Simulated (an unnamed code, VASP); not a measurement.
# GaAl2N3: PBEsol and r²SCAN

The system is a crystal of composition GaAl2N3. A relaxation of cell and atoms at the r²SCAN+rVV10 level (6 atoms, 10×10×10 k mesh) finished in 3.5 min in the unnamed code, on 2 threads of an Arm Neoverse V1.

Starting cell: 6 atoms, space group Immm, edges of 6.968 Å, angles of 156.1°, 152.7° and 36.6°, 10.46 Å³ per atom. Relaxation of cell and atoms, run with the unnamed code. Further output: fields on a grid. Settings: plane waves to 500 eV with PAW; a 10×10×10 k mesh; no spin polarisation. r²SCAN+rVV10 took 3.5 min on 2 threads of an Arm Neoverse V1. Result: relaxed volume 10.69 Å³/atom, no gap.

The cell is the same as at the start above. Single point with forces, stress and fields on a grid, computed with VASP 6.6.1. Settings: plane waves to 600 eV with PAW (Al, Ga_d, N); an 8×8×8 k mesh; no spin polarisation; PBEsol. Result: no gap, pressure −0.5 GPa, largest force 0.017 eV/Å.

The r²SCAN+rVV10 run was launched with `dft run input.yaml --threads 2 --pin off --max-ram 2211MiB --backend cpu --events-out ev --progress --plain --runs-dir out`.

Times are wall-clock times, each measured once on a shared host, where other jobs can slow it. The times of the unnamed code are those of a development build of December 2026. The results hold for the settings shown, and need not be converged.
